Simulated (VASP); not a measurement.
How long does r²SCAN take for Sr4MoAl6O16?

The system is a periodic cell of composition Sr4MoAl6O16. A run at the r²SCAN level (27 atoms, 3×3×3 k mesh) finished in 6.5 min in VASP, on one NVIDIA H100 GPU and 1 MPI rank on an AMD EPYC 7R13 (Zen 3). Every run below took under ten minutes.

Cell: 27 atoms, space group I-4m2, edges of 8.288 Å, angles of 110°, 110° and 108.5°, 16.23 Å³ per atom. Single points with forces, stress and field gradients, computed with VASP 6.6.1. Settings: plane waves to 520 eV with PAW (Al, Mo_sv, O, Sr_sv); a 3×3×3 k mesh; no spin polarisation. Each run used one NVIDIA H100 GPU and 1 MPI rank on an AMD EPYC 7R13 (Zen 3).

Method  Gap (eV)  Pressure (GPa)  Largest force (eV/Å)  Wall time
LDA     3.26      −6.3            1.093                 2.6 min
r²SCAN  3.63      −3.7            1.001                 6.5 min

No ratio is drawn from the two times, because of a GPU on a shared host. From LDA to r²SCAN the gap goes from 3.26 to 3.63 eV. The forces show that the atoms are well away from equilibrium. The time of r²SCAN includes a first step with PBE, which took 1.8 min.

Each step of the r²SCAN run was launched with:
    mpirun -np 1 vasp_std > vasp.out

Times are wall-clock times, each measured once on a host shared with other jobs, which makes it rough. Other jobs may have used the GPU too. Gaps are read on the k mesh, which can miss the band edges. Results belong to these settings; their convergence is not shown here.
